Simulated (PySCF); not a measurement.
# How long does PBE0 take for C6H13N?

C6H13N (SMILES CCCC1CCN1) has 20 atoms, and is taken here as neutral and with spin multiplicity 1. An NMR calculation at the PBE0/pcSseg-1 level (184 basis functions) needed 23 s in PySCF, on 1 thread of an Intel Xeon 6975P-C (Granite Rapids). Every run below took under a minute.

Neighbour distances: C–N 1.46 to 1.47 Å, C–C 1.52 to 1.54 Å, N–H 1.01 Å, C–H 1.09 to 1.10 Å. NMR calculations, computed with PySCF 2.14.0 (with in-house routines). Settings: pcSseg-1 (184 functions); density fitting. Each one ran with 1 thread of an Intel Xeon 6975P-C (Granite Rapids).

| Method | Mean C shielding (ppm) | Mean H shielding (ppm) | HOMO–LUMO gap (eV) | Wall time | Notes |
| --- | --- | --- | --- | --- | --- |
| LDA | 144.2 | 29.30 | 5.33 | 16 s | also field gradients |
| LC-ωPBE | 156.0 | 29.98 | 12.69 | 51 s | also fields on a grid |
| PBE0 | 149.4 | 29.83 | 7.71 | 23 s | also field gradients and fields on a grid |

No ratio to LDA is drawn for LC-ωPBE or PBE0, since the runs differ in settings.

Each time is the wall time of a single run on a host shared with other jobs, which makes it rough. The results hold for the settings shown, and need not be converged.
